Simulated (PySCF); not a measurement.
# What BLYP and PBE0 cost for C4H5O

C4H5O (SMILES [OH+]=C1C2CC12) has 10 atoms, and is taken here with a charge of +1 and with spin multiplicity 1. A run at the PBE0-D3(BJ)/def2-TZVP level (185 basis functions) finished in 16 s in PySCF, on 1 thread of an Intel Xeon at 2.5 GHz. Every run below took under a minute.

Neighbour distances: C–O 1.28 Å, C–C 1.40 to 1.68 Å, O–H 0.97 Å, C–H 1.09 to 1.10 Å. Single points, computed with PySCF 2.14.0 (with in-house routines). Settings: density fitting. Each one ran with 1 thread of an Intel Xeon at 2.5 GHz.

| Method | Basis | Energy (hartree) | HOMO–LUMO gap (eV) | Wall time |
| --- | --- | --- | --- | --- |
| BLYP-D3(BJ) | aug-pcseg-1 (160 functions) | −230.19432 | 5.32 | 31 s |
| M06-2X | def2-SV(P) (80 functions) | −230.00256 | 9.90 | 11 s |
| PBE0-D3(BJ) | def2-TZVP (185 functions) | −230.12357 | 7.65 | 16 s |

No ratio to BLYP-D3(BJ)/aug-pcseg-1 is drawn for M06-2X/def2-SV(P) or PBE0-D3(BJ)/def2-TZVP, since the runs differ in settings.

Each time is the wall time of a single run on a host shared with other jobs, which makes it rough. The results hold for the settings shown, and need not be converged.
